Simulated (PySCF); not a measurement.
# Timings for ErH4O2: revPBE, B3LYP and more

ErH4O2 has 7 atoms, and is taken here with a charge of +3 and with spin multiplicity 1. A run at the B3LYP level (81 basis functions) finished in 5.1 s in PySCF, on 2 threads of an Intel Xeon Platinum 8175M (Skylake), building on an earlier run. Every run below took under ten seconds.

Neighbour distances: Er–O 2.19 Å, O–H 1.00 Å. Single points with forces, run with PySCF 2.14.0. Settings: Er lcecp-1-SVP with ECP57, O def2-SVP, H def2-SVP (81 functions); density fitting; 11 f electrons in the core, outside the multiplicity; started from an earlier run. Hardware for each run: 2 threads of an Intel Xeon Platinum 8175M (Skylake).

| Method | Energy (hartree) | HOMO–LUMO gap (eV) | Wall time |
| --- | --- | --- | --- |
| revPBE | −189.75601 | 5.30 | 6.1 s |
| M06-L | −189.77070 | 6.26 | 7.6 s |
| B3LYP | −189.78568 | 7.29 | 5.1 s |
| TPSSh | −189.76529 | 6.70 | 6.7 s |

No ratio to revPBE is drawn for M06-L, B3LYP or TPSSh, because of a start from an earlier run.

The B3LYP run was launched with `OMP_NUM_THREADS=2 python run.py`.

Each time is the wall time of a single run on a shared host, where other jobs can slow it. Results belong to these settings; their convergence is not shown here.
